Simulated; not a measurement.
# What PBE and HSE06 cost for LiSi8O16

The system is a supercell of composition LiSi8O16 with a charge of +1 per cell. A run at the HSE06 level (25 atoms, 1×1×1 shifted k mesh) needed 24 s, on 8 threads of an Intel Xeon Platinum 8259CL (Cascade Lake). Every run below took under five minutes.

Cell: 25 atoms, edges of 8.726, 8.726 and 7.186 Å, angles of 65.7°, 65.7° and 48.6°, 14.65 Å³ per atom. Single points with forces, computed with an electronic-structure code. Settings: no spin polarisation. Each one ran with 8 threads of an Intel Xeon Platinum 8259CL (Cascade Lake).

| Method | Basis | k mesh | Gap (eV) | Largest force (eV/Å) | Wall time |
| --- | --- | --- | --- | --- | --- |
| LDA | PAW (an earlier set), 420 eV | 1×1×1 shifted | 5.66 | 0.370 | 2.5 s |
| PBE | PAW (an earlier set), 420 eV | 2×2×2 shifted | 5.87 | 0.018 | 5.5 s |
| r²SCAN | PAW (an earlier set), 500 eV | 1×1×1 shifted | 6.51 | 0.284 | 5.0 s |
| HSE06 | PAW (an earlier set), 420 eV | 1×1×1 shifted | 7.67 | 0.341 | 24 s |

At the same numerical settings on the same kind of machine, HSE06 took about 9.7 times as long as LDA. No ratio to LDA is drawn for r²SCAN, since the runs differ in settings. The gap is 2.01 eV wider with HSE06 than with LDA.

Another structure of this composition, at the start: 25 atoms, edges of 7.046, 7.046 and 6.963 Å, angles of 90°, 13.83 Å³ per atom. Relaxation of the atoms, computed with an electronic-structure code. Settings: plane waves to 500 eV with PAW (an earlier set); a 1×1×1 k mesh; no spin polarisation. r²SCAN took 2.7 min on 1 thread of an Intel Xeon Platinum 8259CL (Cascade Lake). Result: gap 6.27 eV.

The HSE06 run was launched with `dft run input.yaml --threads 8 --pin off --max-ram 19783MiB --backend cpu --events-out ev --progress --plain --runs-dir out`.

Times are wall-clock times, each measured once on a host shared with other jobs, which makes it rough. The program was a development build of December 2026, and later builds may differ in speed. Gaps lie between the cell's highest filled and lowest empty level on the k mesh. The 1×1×1 mesh is coarse, and a denser one would cost more. The results hold for the settings shown, and need not be converged.
